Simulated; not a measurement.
# Timings for BGeSiH: PBE, CCSDT(Q) and more

BGeSiH has 4 atoms, and is taken here with a charge of +1 and with spin multiplicity 2. A run at the CCSDT(Q)/cc-pVTZ level (121 basis functions) needed 97 s, on one NVIDIA H100 GPU and 2 threads of an AMD EPYC 7R13 (Zen 3).

Neighbour distances: B–Ge 1.90 Å, B–Si 1.75 Å, Si–H 1.48 Å. Single points, computed with an electronic-structure code. Settings: cc-pVTZ (121 functions).

| Method | Energy (hartree) | Correlation energy (hartree) | Wall time | Hardware | Notes |
| --- | --- | --- | --- | --- | --- |
| PBE | −2391.06089 | – | 15 s | 1 × NVIDIA H100 + 2 threads, AMD EPYC 7R13 (Zen 3) | unrestricted |
| r²SCAN | −2391.50074 | – | 18 s | 1 × NVIDIA H100 + 2 threads, AMD EPYC 7R13 (Zen 3) | unrestricted; also forces |
| HF | −2389.21178 | – | 34 s | 1 thread, AMD EPYC 7R13 (Zen 3) | unrestricted |
| B3LYP | −2391.62960 | – | 5.5 s | 1 × NVIDIA H100 + 2 threads, AMD EPYC 7R13 (Zen 3) | unrestricted |
| PBE0 | −2391.13530 | – | 9.0 s | 1 × NVIDIA H100 + 2 threads, AMD EPYC 7R13 (Zen 3) | unrestricted; also forces |
| ωB97X-V | −2391.29542 | – | 11 s | 1 × NVIDIA H100 + 2 threads, AMD EPYC 7R13 (Zen 3) | unrestricted |
| B2PLYP | −2391.00065 | – | 10 s | 1 × NVIDIA H100 + 2 threads, AMD EPYC 7R13 (Zen 3) | 20 frozen orbitals; unrestricted |
| RPA@PBE | −2389.65280 | −0.49304 | 27 s | 1 × NVIDIA H100 + 2 threads, AMD EPYC 7R13 (Zen 3) | 20 frozen orbitals; unrestricted |
| CCSD(T) | −2389.50528 | −0.30321 | 25 s | 1 × NVIDIA H100 + 2 threads, AMD EPYC 7R13 (Zen 3) | 20 frozen orbitals; restricted open-shell; also forces |
| CCSDT(Q) | −2389.50920 | −0.30712 | 97 s | 1 × NVIDIA H100 + 2 threads, AMD EPYC 7R13 (Zen 3) | 20 frozen orbitals; restricted open-shell |

No ratio to PBE is drawn for the higher levels, because of different settings or searches for a lower state. ⟨S²⟩ of the unrestricted determinant reaches 1.38, against 0.75 for a pure spin state. CCSDT(Q) lies 3.92 millihartree below CCSD(T).

The CCSDT(Q) run was launched with `dft run in.yaml --threads 2 --pin off --events-out ev --progress --plain --max-ram 15360MiB --backend cuda --devices 0, --max-vram 18GiB`.

Each time is the wall time of a single run on a host shared with other jobs, which makes it rough. Other jobs may have used the GPU too. The times of the program are those of a development build of December 2026. Unless noted, its times include a search for a lower state from other starts. Results belong to these settings; their convergence is not shown here.
